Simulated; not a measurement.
# Timings for TiN: PBE, CCSD(T) and more

TiN has 2 atoms, and is taken here as neutral and with spin multiplicity 8, which need not be its ground state. A run at the CCSD(T)/def2-QZVPP level (150 basis functions) finished in 29 s, on one NVIDIA H100 GPU and 2 threads of an AMD EPYC 7R13 (Zen 3). Every run below took under five minutes.

Neighbour distances: Ti–N 2.04 Å. Single points, computed with an electronic-structure code.

| Method | Basis | Energy (hartree) | Correlation energy (hartree) | Wall time | Hardware | Notes |
| --- | --- | --- | --- | --- | --- | --- |
| PBE | def2-SVP (45 functions) | −903.40796 | – | 9.0 s | 1 thread, AMD EPYC 7R13 (Zen 3) | unrestricted |
| r²SCAN | def2-SVP (45 functions) | −903.66197 | – | 26 s | 1 thread, AMD EPYC 7R13 (Zen 3) | unrestricted |
| HF | def2-SVP (45 functions) | −902.53644 | – | 3.2 s | 1 thread, AMD EPYC 7R13 (Zen 3) | unrestricted |
| B3LYP | def2-SVP (45 functions) | −903.72273 | – | 4.9 s | 1 thread, AMD EPYC 7R13 (Zen 3) | unrestricted |
| PBE0 | def2-SVP (45 functions) | −903.45523 | – | 4.6 s | 1 thread, AMD EPYC 7R13 (Zen 3) | unrestricted |
| ωB97M-V | def2-SVP (45 functions) | −903.63944 | – | 21 s | 1 thread, AMD EPYC 7R13 (Zen 3) | unrestricted |
| B2PLYP | def2-SVP (45 functions) | −903.40579 | – | 12 s | 1 thread, AMD EPYC 7R13 (Zen 3) | 10 frozen orbitals; unrestricted |
| RPA@PBE | def2-SVP (45 functions) | −902.75766 | −0.23505 | 11 s | 1 thread, AMD EPYC 7R13 (Zen 3) | 10 frozen orbitals; unrestricted |
| CCSD(T) | def2-SVP (45 functions) | −902.65438 | −0.11794 | 28 s | 1 thread, AMD EPYC 7R13 (Zen 3) | 10 frozen orbitals; unrestricted |
| CCSD(T) | def2-QZVPP (150 functions) | −902.91502 | −0.17245 | 29 s | 1 × NVIDIA H100 + 2 threads, AMD EPYC 7R13 (Zen 3) | 10 frozen orbitals; unrestricted |
| CCSDT(Q) | def2-SVP (45 functions) | −902.65478 | −0.11834 | 49 s | 1 thread, AMD EPYC 7R13 (Zen 3) | 10 frozen orbitals; unrestricted |
| CCSDTQ | def2-SVP (45 functions) | −902.65227 | −0.12176 | 75 s | 1 × NVIDIA H100 + 2 threads, AMD EPYC 7R13 (Zen 3) | 10 frozen orbitals; restricted open-shell |

No ratio to PBE/def2-SVP is drawn for the higher levels, because of different hardware or settings or searches for a lower state. CCSDT(Q)/def2-SVP lies 0.40 millihartree below CCSD(T)/def2-SVP.

The CCSD(T)/def2-QZVPP run was launched with `dft run in.yaml --threads 2 --pin off --events-out ev --progress --plain --max-ram 16896MiB --backend cuda --devices 0, --max-vram 18GiB`.

Times are wall-clock times, each measured once on a host shared with other jobs, which makes it rough. Other jobs may have used the GPU too. The times of the program are those of a development build of December 2026. Unless noted, its times include a search for a lower state from other starts. Results belong to these settings; their convergence is not shown here.
